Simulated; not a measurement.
# Timings for C2H4AlGe: HF and r²SCAN

C2H4AlGe (SMILES [CH2][CH][Ge][AlH]) has 8 atoms, and is taken here as neutral and with spin multiplicity 2. A run at the r²SCAN-D4/def2-SVP level (98 basis functions) took 6.0 s, on 2 threads of an Intel Xeon at 2.5 GHz (Skylake/Cascade Lake). Every run below took under ten seconds.

Neighbour distances include: Al–Ge 2.36 Å, Ge–C 2.00 Å, C–C 1.33 Å, Al–H 1.61 Å. Single points, run with an electronic-structure code. Settings: unrestricted. Each one ran with 2 threads of an Intel Xeon at 2.5 GHz (Skylake/Cascade Lake).
- r²SCAN-D4 (def2-SVP, 98 functions; no search from other starts): 6.0 s; energy −2397.47553 hartree
- HF (STO-3G, 41 functions): 1.6 s; energy −2367.75956 hartree

No ratio is drawn from the two times, since the runs differ in settings. ⟨S²⟩ of the unrestricted determinant reaches 1.02, against 0.75 for a pure spin state.

The r²SCAN-D4/def2-SVP run was launched with `dft run input.yaml --threads 2 --pin off --max-ram 4350MiB --events-out events.jsonl --progress --plain --runs-dir runs`.

Times are wall-clock times, each measured once on a host shared with other jobs, which makes it rough. The program was a development build of December 2026, and later builds may differ in speed. Unless noted, its times include a search for a lower state from other starts. Results belong to these settings; their convergence is not shown here.
